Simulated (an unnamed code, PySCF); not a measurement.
# Timings for CH5GeO: PBE, CCSD(T) and more

CH5GeO (SMILES [CH3][GeH][OH]) has 8 atoms, and is taken here as neutral and with spin multiplicity 2. A run at the CCSD(T)/def2-TZVPP level (180 basis functions) finished in 42 s in the unnamed code, on 4 threads of an AMD EPYC 9R45 (Zen 5).

Neighbour distances include: Ge–O 1.79 Å, Ge–C 1.95 Å, Ge–H 1.56 Å, O–H 0.96 Å. Single points, run with the unnamed code. Settings: unrestricted. Hardware for each run: 4 threads of an AMD EPYC 9R45 (Zen 5).

| Method | Basis | Energy (hartree) | Correlation energy (hartree) | Dipole (D) | Wall time | Notes |
| --- | --- | --- | --- | --- | --- | --- |
| LDA | def2-TZVPP (180 functions) | −2189.27878 | – | – | 0.45 s |  |
| revPBE-D4 | def2-TZVPP (180 functions) | −2193.19723 | – | – | 0.70 s |  |
| B97M-V | def2-TZVPP (180 functions) | −2192.96652 | – | – | 2.4 s |  |
| r²SCAN-D4 | def2-TZVPP (180 functions) | −2193.30994 | – | 0.78 | 1.5 s | also forces |
| CAM-B3LYP-D4 | def2-TZVPP (180 functions) | −2193.45503 | – | – | 1.1 s |  |
| HSE06-D4 | def2-TZVPP (180 functions) | −2192.98317 | – | – | 1.1 s |  |
| PBE0-D4 | def2-TZVPP (180 functions) | −2192.98886 | – | – | 0.95 s |  |
| PBE-QIDH | def2-TZVPP (180 functions) | −2192.64212 | – | – | 1.4 s | 11 frozen orbitals |
| MP2 | def2-QZVPP (353 functions) | −2192.05959 | −0.95545 | – | 4.8 s | 11 frozen orbitals |
| RPA@PBE | def2-TZVPP (180 functions) | −2192.06851 | −1.06570 | – | 1.8 s | 11 frozen orbitals |
| CCSD(T) | def2-TZVPP (180 functions) | −2191.76332 | −0.70718 | – | 42 s | 11 frozen orbitals |

No ratio to LDA/def2-TZVPP is drawn for the higher levels, because of different settings or searches for a lower state.

Neighbour distances include: Ge–O 1.79 Å, Ge–C 1.95 Å, Ge–H 1.56 Å, O–H 0.96 Å. Single points, run with PySCF 2.14.0. Settings: cc-pVDZ (80 functions); unrestricted. Each run used 1 thread of an Arm Neoverse V1.

| Method | Energy (hartree) | Correlation energy (hartree) | Dipole (D) | Notes |
| --- | --- | --- | --- | --- |
| PBE | −2192.83263 | – | 0.58 |  |
| r²SCAN | −2193.21913 | – | 0.71 |  |
| PBE0 | −2192.89903 | – | 0.80 |  |
| B2PLYP | −2192.76250 | – | – | 11 frozen orbitals |
| CCSD(T) | −2191.45508 | −0.48488 | – | 11 frozen orbitals |

The CCSD(T)/def2-TZVPP run was launched with `dft run in.yaml --threads 4 --pin off --events-out ev --progress --plain --max-ram 10444MiB`.

Each time is the wall time of a single run on a shared host, where other jobs can slow it. The unnamed code was a development build of December 2026, and later builds may differ in speed. Unless noted, its times include a search for a lower state from other starts. The results hold for the settings shown, and need not be converged.
